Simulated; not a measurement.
# Timings for Cd31CTe32: PBEsol and HSE06

The system is a supercell of composition Cd31CTe32 with a charge of +2 per cell. A run at the HSE06 level (64 atoms, 1×1×1 shifted k mesh) needed 74 s, on one NVIDIA GB200 GPU and 8 threads of an Arm Neoverse V2.

Cell: 64 atoms, edges of 12.979 Å, angles of 90°, 34.16 Å³ per atom. Single point with forces, populations and analysis of states, run with an electronic-structure code. Settings: plane waves to 420 eV with PAW; a 1×1×1 shifted k mesh; no spin polarisation; symmetry off. HSE06 took 74 s on one NVIDIA GB200 GPU and 8 threads of an Arm Neoverse V2. Result: gap 1.23 eV, largest force 0.257 eV/Å.

Starting cell: 64 atoms, edges of 12.979 Å, angles of 90°, 34.16 Å³ per atom. Its atoms' positions may differ from those above. Relaxation of the atoms, run with an electronic-structure code. Further output: populations. Settings: plane waves to 420 eV with PAW; a 1×1×1 shifted k mesh; no spin polarisation; symmetry off. PBEsol took 9.1 s on one NVIDIA GB200 GPU and 8 threads of an Arm Neoverse V2. Result: gap 0.57 eV.

The HSE06 run was launched with `dft run in.yaml --threads 8 --pin off --max-ram 118750MiB --runs-dir r --events-out ev --progress --plain --backend cuda --devices 0, --max-vram 170GiB`.

Times are wall-clock times, each measured once on a shared host, where other jobs can slow it. Other jobs may have used the GPU too. The program was a development build of December 2026, and later builds may differ in speed. Gaps lie between the cell's highest filled and lowest empty level on the k mesh. Results belong to these settings; their convergence is not shown here.
